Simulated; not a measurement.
# In2N2H4I4 at 3 levels of theory: results, times and hardware

In2N2H4I4 has 12 atoms, and is taken here with a charge of +1 and with spin multiplicity 2. A run at the PBE-QIDH/def2-SVP level (204 basis functions) finished in 44 s, on 4 threads of an Intel Xeon Platinum 8259CL (Cascade Lake), building on an earlier run.

Neighbour distances: In–I 2.68 Å, In–In 3.30 Å, In–N 2.21 Å, N–H 1.02 Å. Single points, run with an electronic-structure code. Settings: def2-SVP (204 functions); unrestricted; no search from other starts; core potential. Each one ran with 4 threads of an Intel Xeon Platinum 8259CL (Cascade Lake).

| Method | Energy (hartree) | Wall time | Notes |
| --- | --- | --- | --- |
| PBE-D4 | −1682.74180 | 21 s | started from an earlier run |
| PBE0-D4 | −1682.83702 | 39 s |  |
| PBE-QIDH | −1681.05621 | 44 s | 26 frozen orbitals; started from an earlier run |

No ratio to PBE-D4 is drawn for PBE0-D4 or PBE-QIDH, because of different settings or a start from an earlier run.

The PBE-QIDH run was launched with `dft run in.yaml --threads 4 --pin off --events-out ev --progress --plain --max-ram 6963MiB`.

Times are wall-clock times, each measured once on a host shared with other jobs, which makes it rough. The times of the program are those of a development build of December 2026. Results belong to these settings; their convergence is not shown here.
